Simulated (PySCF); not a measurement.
# Timings for GdN2H6: BP86, B3LYP and more

GdN2H6 has 9 atoms, and is taken here with a charge of +3 and with spin multiplicity 1. A run at the B3LYP level (91 basis functions) finished in 4.5 s in PySCF, on 2 threads of an AMD EPYC 7B13 (Zen 3), building on an earlier run. Every run below took under ten seconds.

Neighbour distances: Gd–N 2.39 Å, N–H 1.04 Å. Single points with forces, computed with PySCF 2.14.0. Settings: Gd lcecp-1-SVP with ECP53, N def2-SVP, H def2-SVP (91 functions); density fitting; 7 f electrons in the core, outside the multiplicity; started from an earlier run. Hardware for each run: 2 threads of an AMD EPYC 7B13 (Zen 3).
- BP86: 5.1 s; energy −147.83440 hartree, HOMO–LUMO gap 5.47 eV
- revPBE: 5.3 s; energy −147.78733 hartree, HOMO–LUMO gap 5.38 eV
- B3LYP: 4.5 s; energy −147.79535 hartree, HOMO–LUMO gap 7.11 eV
- PBE0: 4.5 s; energy −147.64572 hartree, HOMO–LUMO gap 7.81 eV

No ratio to BP86 is drawn for B3LYP or PBE0, because of a start from an earlier run.

The B3LYP run was launched with `OMP_NUM_THREADS=2 python run.py`.

Each time is the wall time of a single run on a shared host, where other jobs can slow it. Results belong to these settings; their convergence is not shown here.
